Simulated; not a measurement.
# The cost of calculations on W17BiSe35

The system is a supercell of composition W17BiSe35 with a charge of +1 per cell. A run at the HSE06 level (53 atoms, 1×1×1 shifted k mesh) needed 46 s, on one NVIDIA H100 GPU and 2 threads of an AMD EPYC 7R13 (Zen 3), building on an earlier run. Every run below took under a minute.

Cell: 53 atoms, edges of 9.750, 9.750 and 12.826 Å, angles of 90°, 90° and 120°, 19.92 Å³ per atom. Single points with forces, run with an electronic-structure code. Settings: a 1×1×1 shifted k mesh; no spin polarisation. Each one ran with one NVIDIA H100 GPU and 2 threads of an AMD EPYC 7R13 (Zen 3).

| Method | Basis | Gap (eV) | Largest force (eV/Å) | Wall time | Notes |
| --- | --- | --- | --- | --- | --- |
| PBE | PAW (an earlier set), 550 eV | 0.50 | 0.028 | 5.1 s |  |
| r²SCAN | PAW (an earlier set), 500 eV | 0.60 | 0.447 | 7.8 s |  |
| HSE06 | PAW (an earlier set), 420 eV | – | 0.653 | 46 s | started from an earlier run; also populations and analysis of states |

No ratio to PBE is drawn for r²SCAN or HSE06, since the runs differ in settings. At one k point in this cell, the results of HSE06 may be off.

Each time is the wall time of a single run on a shared host, where other jobs can slow it. Other jobs may have used the GPU too. The program was a development build of December 2026, and later builds may differ in speed. Gaps lie between the cell's highest filled and lowest empty level on the k mesh. The 1×1×1 mesh is coarse, and a denser one would cost more. The results hold for the settings shown, and need not be converged.
